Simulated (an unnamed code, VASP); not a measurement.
# How long does r²SCAN take for KCaI3?

The system is a crystal of composition KCaI3. A relaxation of cell and atoms at the r²SCAN+rVV10 level (10 atoms, 6×6×2 k mesh) took 1.9 min in the unnamed code, on 4 threads of an Arm Neoverse V2.

Starting cell: 10 atoms, space group Cmcm, edges of 7.817, 7.817 and 11.527 Å, angles of 90°, 90° and 146.5°, 38.88 Å³ per atom. Relaxation of cell and atoms, run with the unnamed code. Settings: plane waves to 500 eV with PAW; a 6×6×2 k mesh; no spin polarisation. r²SCAN+rVV10 took 1.9 min on 4 threads of an Arm Neoverse V2. Result: relaxed volume 39.36 Å³/atom, gap 3.96 eV.

The cell is the same as at the start above. Single point with forces, stress and fields on a grid, computed with VASP 6.6.1. Settings: plane waves to 500 eV with PAW (Ca_sv, I, K_sv); a 6×6×2 k mesh; no spin polarisation; PBEsol. Result: gap 3.44 eV, pressure 0.1 GPa, largest force 0.015 eV/Å.

The r²SCAN+rVV10 run was launched with `dft run input.yaml --threads 4 --pin off --max-ram 4608MiB --backend cpu --events-out ev --progress --plain --runs-dir out`.

Times are wall-clock times, each measured once on a host shared with other jobs, which makes it rough. The times of the unnamed code are those of a development build of December 2026. Gaps are read on the k mesh, which can miss the band edges. Results belong to these settings; their convergence is not shown here.
